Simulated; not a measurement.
Timings for In4Bi3Sb: PBE, HSE06 and more

The system is a crystal of composition In4Bi3Sb. A run at the HSE06 level (8 atoms, 4×4×4 k mesh) needed 3.2 min, on one NVIDIA H100 GPU and 2 threads of an AMD EPYC 7R13 (Zen 3). Every run below took under five minutes.

Cell: 8 atoms, space group I-42m, edges of 8.215 Å, angles of 131.8°, 131.8° and 70.5°, 37.70 Å³ per atom. Single points with forces, stress and bands on a path, run with an electronic-structure code. Settings: no spin polarisation.

Method  Basis        k mesh  Gap (eV)  Pressure (GPa)  Largest force (eV/Å)  Wall time  Hardware                                            Notes
PBE     PAW, 420 eV  6×6×6   none      1.4             0.018                 53 s       2 threads, AMD EPYC 7R13 (Zen 3)                    also fields on a grid
r²SCAN  PAW, 500 eV  6×6×6   none      0.0             0.004                 52 s       2 threads, AMD EPYC 7R13 (Zen 3)                    also fields on a grid
HSE06   PAW, 420 eV  4×4×4   none      −0.2            0.008                 3.2 min    1 × NVIDIA H100 + 2 threads, AMD EPYC 7R13 (Zen 3)

No ratio to PBE is drawn for r²SCAN or HSE06, since the runs differ in hardware or settings.

Starting cell: 8 atoms, space group I-42m, edges of 8.328 Å, angles of 131.8°, 131.8° and 70.5°, 39.26 Å³ per atom. Relaxation of cell and atoms, computed with an electronic-structure code. Further output: fields on a grid. Settings: plane waves to 500 eV with PAW; a 6×6×6 k mesh; no spin polarisation. r²SCAN took 3.1 min on 2 threads of an AMD EPYC 7R13 (Zen 3). Result: relaxed volume 37.70 Å³/atom, no gap.

The r²SCAN (relaxation) run was launched with:
    dft run input.yaml --threads 2 --pin off --max-ram 20275MiB --backend cpu --events-out ev --progress --plain --runs-dir out

Times are wall-clock times, each measured once on a host shared with other jobs, which makes it rough. Other jobs may have used the GPU too. The program was a development build of December 2026, and later builds may differ in speed. Results belong to these settings; their convergence is not shown here.
